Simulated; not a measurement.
# CHLiN: results and run times by method

CHLiN (SMILES [Li][C]#[NH+]) has 4 atoms, and is taken here with a charge of +1 and with spin multiplicity 1. A run at the CCSD(T)/def2-TZVPP level (95 basis functions) finished in 6.0 s, on 1 thread of an Intel Xeon at 2.5 GHz (Skylake/Cascade Lake). Every run below took under ten seconds.

Neighbour distances: C–N 1.17 Å, Li–C 2.07 Å, N–H 1.02 Å. Single points, computed with an electronic-structure code. Hardware for each run: 1 thread of an Intel Xeon at 2.5 GHz (Skylake/Cascade Lake).

| Method | Basis | Energy (hartree) | Correlation energy (hartree) | HOMO–LUMO gap (eV) | Wall time | Notes |
| --- | --- | --- | --- | --- | --- | --- |
| PBE0 | def2-TZVPD (100 functions) | −100.64289 | – | 10.45 | 4.8 s | also forces |
| CCSD(T) | def2-TZVPP (95 functions) | −100.58057 | −0.39697 | – | 6.0 s | 2 frozen orbitals |

No ratio is drawn from the two times, since the runs differ in settings. A busy host probably lengthened the run of PBE0/def2-TZVPD.

Another geometry was used too. Neighbour distances: C–N 1.15 Å, Li–C 2.06 Å, N–H 1.01 Å. Single point, run with an electronic-structure code. Settings: def2-SVP (42 functions); no search from other starts. r²SCAN-D4 took 2.2 s on 1 thread of an Intel Xeon at 2.5 GHz (Skylake/Cascade Lake). Result: energy −100.60208 hartree.

A busy host probably lengthened the run of r²SCAN-D4.

The CCSD(T)/def2-TZVPP run was launched with `dft run input.yaml --threads 1 --pin off --max-ram 2610MiB --events-out events.jsonl --progress --plain --runs-dir runs`.

Times are wall-clock times, each measured once on a shared host, where other jobs can slow it. The program was a development build of December 2026, and later builds may differ in speed. Unless noted, its times include a search for a lower state from other starts. The results hold for the settings shown, and need not be converged.
